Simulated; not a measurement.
# C3H6OSSi: results and run times by method

C3H6OSSi (SMILES C[SiH2]OC=C=S) has 12 atoms, and is taken here as neutral and with spin multiplicity 1. A run at the CCSD(T)/def2-SVP level (122 basis functions) needed 12 s, on 2 threads of an Intel Xeon. Every run below took under a minute.

Neighbour distances include: C–S 1.56 Å, Si–O 1.69 Å, Si–C 1.86 Å, C–O 1.36 Å. Single points, computed with an electronic-structure code. Each run used 2 threads of an Intel Xeon.
- MP2 (def2-TZVPP, 292 functions; 14 frozen orbitals): 11 s; energy −879.50967 hartree, correlation energy −1.00665 hartree
- CCSD(T) (def2-SVP, 122 functions; 14 frozen orbitals): 12 s; energy −878.92524 hartree, correlation energy −0.89278 hartree

No ratio is drawn from the two times, since the runs differ in settings.

Another geometry was used too. Neighbour distances include: C–S 1.56 Å, Si–O 1.63 Å, Si–C 1.89 Å, C–O 1.35 Å. Single point, run with an electronic-structure code. Settings: def2-SVP (122 functions); no search from other starts. r²SCAN-D4 took 2.1 s on 2 threads of an Intel Xeon. Result: energy −880.28657 hartree.

The CCSD(T)/def2-SVP run was launched with `dft run input.yaml --threads 2 --pin off --max-ram 4350MiB --events-out events.jsonl --progress --plain --runs-dir runs`.

Times are wall-clock times, each measured once on a shared host, where other jobs can slow it. The times of the program are those of a development build of December 2026. Unless noted, its times include a search for a lower state from other starts. Results belong to these settings; their convergence is not shown here.
